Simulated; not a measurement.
# AlBSiH2 at 2 levels of theory: results, times and hardware

AlBSiH2 (SMILES [bH-]1[Al+][siH]1) has 5 atoms, and is taken here as neutral and with spin multiplicity 3, which need not be its ground state. A run at the r²SCAN-D4/def2-SVP level (60 basis functions) needed 3.3 s, on 1 thread of an Arm Neoverse V1.

Neighbour distances include: Al–Si 2.45 Å, B–Si 1.93 Å, Al–B 2.08 Å, Si–H 1.50 Å. Single points, run with an electronic-structure code. Settings: unrestricted. Hardware for each run: 1 thread of an Arm Neoverse V1.

| Method | Basis | Energy (hartree) | Wall time | Notes |
| --- | --- | --- | --- | --- |
| r²SCAN-D4 | def2-SVP (60 functions) | −557.57869 | 3.3 s | no search from other starts |
| HF | STO-3G (25 functions) | −549.93605 | 0.36 s |  |

No ratio is drawn from the two times, since the runs differ in settings. ⟨S²⟩ of the unrestricted determinant reaches 2.22, against 2.00 for a pure spin state.

The r²SCAN-D4/def2-SVP run was launched with `dft run input.yaml --threads 1 --pin off --max-ram 2610MiB --events-out events.jsonl --progress --plain --runs-dir runs`.

Times are wall-clock times, each measured once on a shared host, where other jobs can slow it. The times of the program are those of a development build of December 2026. Unless noted, its times include a search for a lower state from other starts. The results hold for the settings shown, and need not be converged.
